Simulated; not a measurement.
# The cost of calculations on Th3B2C3

The system is a crystal of composition Th3B2C3. A relaxation at fixed volume at the r²SCAN+rVV10 level (8 atoms, 6×6×4 k mesh) took 47 s, on 8 threads of an Arm Neoverse V1. Every run below took under a minute.

Starting cell: 8 atoms, space group P2/m, edges of 3.718, 3.791 and 9.250 Å, angles of 90°, 99.9° and 90°, 16.05 Å³ per atom. Relaxations at fixed volume, run with an electronic-structure code. Settings: a 6×6×4 k mesh; no spin polarisation. Each run used 8 threads of an Arm Neoverse V1.
- RPBE (plane waves to 420 eV with PAW): 19 s; no gap
- r²SCAN+rVV10 (plane waves to 500 eV with PAW): 47 s; no gap

No ratio is drawn from the two times, since the runs differ in settings.

The r²SCAN+rVV10 run was launched with `dft run input.yaml --threads 8 --pin off --max-ram 12288MiB --backend cpu --events-out ev --progress --plain --runs-dir out`.

Times are wall-clock times, each measured once on a host shared with other jobs, which makes it rough. The times of the program are those of a development build of December 2026. Results belong to these settings; their convergence is not shown here.
